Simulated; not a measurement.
# Timings for Ga47O72: PBEsol and HSE06

The system is a supercell of composition Ga47O72 with a charge of −1 per cell. A run at the HSE06 level (119 atoms, 1×1×1 shifted k mesh) needed 2.2 min, on one NVIDIA GB200 GPU and 8 threads of an Arm Neoverse V2.

Cell: 119 atoms, edges of 12.277, 9.142 and 11.621 Å, angles of 90°, 103.7° and 90°, 10.65 Å³ per atom. Single point with forces, populations and analysis of states, run with an electronic-structure code. Settings: plane waves to 420 eV with PAW; a 1×1×1 shifted k mesh; spin-polarised; symmetry off. HSE06 took 2.2 min on one NVIDIA GB200 GPU and 8 threads of an Arm Neoverse V2. Result: gap 0.67 eV, largest force 0.712 eV/Å, net moment 2.00 μB.

The forces show that the atoms are well away from equilibrium.

Starting cell: 119 atoms, edges of 12.277, 9.142 and 11.621 Å, angles of 90°, 103.7° and 90°, 10.65 Å³ per atom. Its atoms' positions may differ from those above. Relaxation of the atoms, run with an electronic-structure code. Further output: populations. Settings: plane waves to 420 eV with PAW; a 1×1×1 shifted k mesh; spin-polarised; symmetry off. PBEsol took 14 s on one NVIDIA GB200 GPU and 8 threads of an Arm Neoverse V2. Result: gap 0.05 eV, net moment 2.00 μB.

The HSE06 run was launched with `dft run in.yaml --threads 8 --pin off --max-ram 118750MiB --runs-dir r --events-out ev --progress --plain --backend cuda --devices 0, --max-vram 170GiB`.

Times are wall-clock times, each measured once on a shared host, where other jobs can slow it. Other jobs may have used the GPU too. The program was a development build of December 2026, and later builds may differ in speed. With spin, its times can include a search for a lower state. Gaps lie between the cell's highest filled and lowest empty level on the k mesh. Results belong to these settings; their convergence is not shown here.
